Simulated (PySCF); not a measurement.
# C5H12GeOS: results and run times by method

C5H12GeOS (SMILES O=S1CCC[CH]([GeH3])C1) has 20 atoms, and is taken here as neutral and with spin multiplicity 1. An NMR calculation at the B3LYP/pcSseg-1 level (227 basis functions) finished in 41 s in PySCF, on 1 thread of an Intel Xeon 6985P-C. Every run below took under a minute.

Neighbour distances include: Ge–C 1.99 Å, S–O 1.46 Å, C–S 1.86 Å, C–C 1.51 to 1.53 Å. NMR calculations, computed with PySCF 2.14.0 (with in-house routines). Settings: pcSseg-1 (227 functions); density fitting. Each run used 1 thread of an Intel Xeon 6985P-C.

| Method | Mean C shielding (ppm) | Mean H shielding (ppm) | HOMO–LUMO gap (eV) | Wall time | Notes |
| --- | --- | --- | --- | --- | --- |
| B3LYP | 144.2 | 29.27 | 6.95 | 41 s | continuum solvent, benzene |
| mPW1PW91 | 150.5 | 29.15 | 7.57 | 35 s | continuum solvent, methanol |

No ratio is drawn from the two times, since the runs differ in settings.

Each time is the wall time of a single run on a host shared with other jobs, which makes it rough. Results belong to these settings; their convergence is not shown here.
